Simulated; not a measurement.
# CrAl31As32 at 2 levels of theory: results, times and hardware

The system is a supercell of composition CrAl31As32. A run at the HSE06 level (64 atoms, 1×1×1 shifted k mesh) took 2.5 min, on one NVIDIA GB200 GPU and 8 threads of an Arm Neoverse V2. Every run below took under five minutes.

Cell: 64 atoms, edges of 11.348 Å, angles of 90°, 22.83 Å³ per atom. Single point with forces, populations and analysis of states, computed with an electronic-structure code. Settings: plane waves to 420 eV with PAW; a 1×1×1 shifted k mesh; spin-polarised; symmetry off; total moment held. HSE06 took 2.5 min on one NVIDIA GB200 GPU and 8 threads of an Arm Neoverse V2. Result: largest force 0.722 eV/Å.

At one k point in this cell, the results of HSE06 may be off. The forces show that the atoms are well away from equilibrium.

Starting cell: 64 atoms, edges of 11.348 Å, angles of 90°, 22.83 Å³ per atom. Its atoms' positions may differ from those above. Relaxation of the atoms, run with an electronic-structure code. Further output: populations. Settings: plane waves to 420 eV with PAW; a 1×1×1 shifted k mesh; spin-polarised; symmetry off. PBEsol took 6.7 s on one NVIDIA GB200 GPU and 8 threads of an Arm Neoverse V2. Result: gap 0.39 eV, net moment 3.00 μB.

The HSE06 run was launched with `dft run in.yaml --threads 8 --pin off --max-ram 118750MiB --runs-dir r --events-out ev --progress --plain --backend cuda --devices 0, --max-vram 170GiB`.

Times are wall-clock times, each measured once on a shared host, where other jobs can slow it. Other jobs may have used the GPU too. The program was a development build of December 2026, and later builds may differ in speed. With spin, its times can include a search for a lower state. Gaps lie between the cell's highest filled and lowest empty level on the k mesh. Results belong to these settings; their convergence is not shown here.
